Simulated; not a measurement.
# The cost of calculations on SiH4OCl3F

SiH4OCl3F has 10 atoms, and is taken here as neutral and with spin multiplicity 1. A run at the CCSD(T)/def2-TZVPP level (286 basis functions) took 3.7 min, on 8 threads of an Arm Neoverse V2.

Neighbour distances include: Si–Cl 2.03 Å, Si–O 1.65 Å, Cl–H 1.29 Å, Si–H 1.46 Å. No bond of normal length joins SiH2OCl2, HCl and HF, which come within 1.64 Å. The geometry need not be a minimum. Single points, run with an electronic-structure code. Each one ran with 8 threads of an Arm Neoverse V2.

| Method | Basis | Energy (hartree) | Correlation energy (hartree) | HOMO–LUMO gap (eV) | Wall time | Notes |
| --- | --- | --- | --- | --- | --- | --- |
| LDA | def2-TZVPP (286 functions) | −1841.06448 | – | – | 0.95 s |  |
| PBE-D4 | def2-TZVPP (286 functions) | −1846.99484 | – | – | 1.5 s |  |
| B97M-V | def2-TZVPP (286 functions) | −1847.38617 | – | – | 6.0 s |  |
| r²SCAN-D4 | def2-TZVPP (286 functions) | −1847.68748 | – | – | 3.2 s |  |
| HF | STO-3G (50 functions) | −1823.62338 | – | – | 0.15 s |  |
| B3LYP-D4 | def2-TZVPP (286 functions) | −1847.96187 | – | – | 2.4 s |  |
| PBE0-D4 | def2-TZVPP (286 functions) | −1847.13458 | – | 8.73 | 2.9 s |  |
| ωB97M-V | def2-TZVPP (286 functions) | −1847.74046 | – | – | 6.5 s |  |
| PBE-QIDH | def2-TZVPP (286 functions) | −1846.77811 | – | – | 4.0 s | 22 frozen orbitals |
| MP2 | def2-QZVPP (514 functions) | −1845.76335 | −1.33597 | – | 14 s | 22 frozen orbitals |
| RPA@PBE | def2-TZVPP (286 functions) | −1846.24177 | −1.94575 | – | 3.8 s | 22 frozen orbitals |
| CCSD(T) | def2-TZVPP (286 functions) | −1845.69839 | −1.32682 | – | 3.7 min | 22 frozen orbitals |

At the same numerical settings on the same kind of machine, PBE-QIDH/def2-TZVPP took about 2.7 times as long as PBE-D4/def2-TZVPP, RPA@PBE/def2-TZVPP about 2.5 times and CCSD(T)/def2-TZVPP about 150 times. No ratio to PBE-D4/def2-TZVPP is drawn for MP2/def2-QZVPP, since the runs differ in settings.

The CCSD(T)/def2-TZVPP run was launched with `dft run in.yaml --threads 8 --pin off --events-out ev --progress --plain --max-ram 19148MiB`.

Each time is the wall time of a single run on a host shared with other jobs, which makes it rough. The program was a development build of December 2026, and later builds may differ in speed. Unless noted, its times include a search for a lower state from other starts. Results belong to these settings; their convergence is not shown here.
